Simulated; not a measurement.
# How long does HSE06 take for BeB31P32?

The system is a supercell of composition BeB31P32 with a charge of −1 per cell. A run at the HSE06 level (64 atoms, 1×1×1 shifted k mesh) finished in 9.2 s, on one NVIDIA GB200 GPU and 8 threads of an Arm Neoverse V2. Every run below took under ten seconds.

Cell: 64 atoms, edges of 9.040 Å, angles of 90°, 11.54 Å³ per atom. Single point with forces, populations and analysis of states, computed with an electronic-structure code. Settings: plane waves to 420 eV with PAW; a 1×1×1 shifted k mesh; no spin polarisation; symmetry off. HSE06 took 9.2 s on one NVIDIA GB200 GPU and 8 threads of an Arm Neoverse V2. Result: largest force 0.041 eV/Å.

At one k point in this cell, the results of HSE06 may be off.

Starting cell: 64 atoms, edges of 9.040 Å, angles of 90°, 11.54 Å³ per atom. Its atoms' positions may differ from those above. Relaxation of the atoms, run with an electronic-structure code. Further output: populations. Settings: plane waves to 420 eV with PAW; a 1×1×1 shifted k mesh; no spin polarisation; symmetry off. PBEsol took 3.1 s on one NVIDIA GB200 GPU and 8 threads of an Arm Neoverse V2. Result: gap 1.85 eV.

The HSE06 run was launched with `dft run in.yaml --threads 8 --pin off --max-ram 118750MiB --runs-dir r --events-out ev --progress --plain --backend cuda --devices 0, --max-vram 170GiB`.

Each time is the wall time of a single run on a shared host, where other jobs can slow it. Other jobs may have used the GPU too. The times of the program are those of a development build of December 2026. Gaps lie between the cell's highest filled and lowest empty level on the k mesh. Results belong to these settings; their convergence is not shown here.
